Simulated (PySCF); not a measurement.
# The cost of calculations on C6H9O2

C6H9O2 (SMILES C=CCC(C)C(=O)[O-]) has 17 atoms, and is taken here with a charge of −1 and with spin multiplicity 1. A TDDFT calculation at the PBE0/def2-SVPD level (238 basis functions) needed 71 s in PySCF, on 1 thread of an Arm Neoverse N1.

Neighbour distances: C–O 1.24 to 1.25 Å, C–C 1.34 to 1.58 Å, C–H 1.09 to 1.11 Å. TDDFT calculation with polarisability, run with PySCF 2.14.0 (with in-house routines). Settings: def2-SVPD (238 functions); density fitting. PBE0 (6 singlets) took 71 s on 1 thread of an Arm Neoverse N1. Result: lowest singlet excitation 4.45 eV, HOMO–LUMO gap 5.23 eV.

The geometry is the same as above. Single point, run with PySCF 2.14.0 (with in-house routines). Settings: ma-def2-SVP (189 functions); density fitting. TPSSh-D3(BJ) took 51 s on 1 thread of an Arm Neoverse N1. Result: energy −384.31949 hartree, HOMO–LUMO gap 3.71 eV.

Each time is the wall time of a single run on a shared host, where other jobs can slow it. Results belong to these settings; their convergence is not shown here.
